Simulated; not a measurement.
Timings for NaSiH3SO: HF and r²SCAN

NaSiH3SO has 7 atoms, and is taken here as neutral and with spin multiplicity 1. A run at the r²SCAN-D4/def2-SVP level (80 basis functions) needed 1.8 s, on 2 threads of an Arm Neoverse V1. Every run below took under ten seconds.

Neighbour distances include: Si–S 1.99 Å, Na–S 3.26 Å, Na–Si 3.26 Å, Si–O 1.61 Å. Single points, computed with an electronic-structure code. Hardware for each run: 2 threads of an Arm Neoverse V1.

Method     Basis                    Energy (hartree)  Wall time  Notes
r²SCAN-D4  def2-SVP (80 functions)  −926.57749        1.8 s      no search from other starts
HF         STO-3G (35 functions)    −914.09264        0.12 s

No cost ratio is given, since the runs differ in settings.

The r²SCAN-D4/def2-SVP run was launched with:
    dft run input.yaml --threads 2 --pin off --max-ram 4350MiB --events-out events.jsonl --progress --plain --runs-dir runs

Each time is the wall time of a single run on a host shared with other jobs, which makes it rough. The program was a development build of December 2026, and later builds may differ in speed. Unless noted, its times include a search for a lower state from other starts. Results belong to these settings; their convergence is not shown here.
